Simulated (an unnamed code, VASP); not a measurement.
# YCrO3: results and run times by method

The system is a crystal of composition YCrO3. A relaxation of cell and atoms at the r²SCAN+U level (5 atoms, 6×6×6 k mesh) needed 9.9 min in VASP, with 1 MPI rank on an Intel Xeon Platinum 8559C (Emerald Rapids).

Starting cell: 5 atoms, space group Pm-3m, edges of 3.904 Å, angles of 90°, 11.90 Å³ per atom. Relaxation of cell and atoms, computed with VASP 6.6.1. Further output: populations. Settings: plane waves to 660 eV with PAW (Cr_pv, O, Y_sv); a 6×6×6 k mesh; spin-polarised. r²SCAN+U (U = 4.12 eV on Cr) took 9.9 min with 1 MPI rank on an Intel Xeon Platinum 8559C (Emerald Rapids). Result: relaxed volume 11.25 Å³/atom, gap 2.58 eV, net moment 3.00 μB.

The time of r²SCAN+U includes a first relaxation with PBE, which took 2.2 min.

Starting cell: 5 atoms, space group Pm-3m, edges of 3.894 Å, angles of 90°, 11.81 Å³ per atom. Relaxation of cell and atoms, run with the unnamed code. Further output: DOS, Bader charges, populations and fields on a grid. Settings: plane waves to 420 eV with PAW; a 6×6×6 k mesh; spin-polarised; started from an earlier run. PBE result: relaxed volume 11.15 Å³/atom, gap 0.08 eV, net moment 3.00 μB.

Each step of the r²SCAN+U run was launched with `mpirun -np 1 vasp_std > vasp.out`.

Each time is the wall time of a single run on a host shared with other jobs, which makes it rough. Gaps are read on the k mesh, which can miss the band edges. Results belong to these settings; their convergence is not shown here.
